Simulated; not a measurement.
# What PBE0 and CCSD(T) cost for GaAlGeH5F

GaAlGeH5F has 9 atoms, and is taken here as neutral and with spin multiplicity 1. A run at the CCSD(T)/def2-SVP level (121 basis functions) finished in 10 s, on 2 threads of an Intel Xeon 6975P-C (Granite Rapids). Every run below took under a minute.

Neighbour distances include: Ga–Ge 2.45 Å, Al–Ge 2.54 Å, Ga–F 1.97 Å, Al–F 1.87 Å. Single points, computed with an electronic-structure code. Each one ran with 2 threads of an Intel Xeon 6975P-C (Granite Rapids).

| Method | Basis | Energy (hartree) | Correlation energy (hartree) | HOMO–LUMO gap (eV) | Dipole (D) | Wall time | Notes |
| --- | --- | --- | --- | --- | --- | --- | --- |
| PBE0 | def2-TZVPD (236 functions) | −4346.52397 | – | 4.51 | 3.19 | 7.8 s | also forces |
| MP2 | def2-TZVPP (239 functions) | −4343.82248 | −0.82356 | – | – | 7.8 s | 24 frozen orbitals |
| CCSD(T) | def2-SVP (121 functions) | −4343.01888 | −0.74138 | – | – | 10 s | 24 frozen orbitals |

No ratio to PBE0/def2-TZVPD is drawn for MP2/def2-TZVPP or CCSD(T)/def2-SVP, since the runs differ in settings.

The CCSD(T)/def2-SVP run was launched with `dft run input.yaml --threads 2 --pin off --max-ram 4350MiB --events-out events.jsonl --progress --plain --runs-dir runs`.

Each time is the wall time of a single run on a host shared with other jobs, which makes it rough. The times of the program are those of a development build of December 2026. Unless noted, its times include a search for a lower state from other starts. Results belong to these settings; their convergence is not shown here.
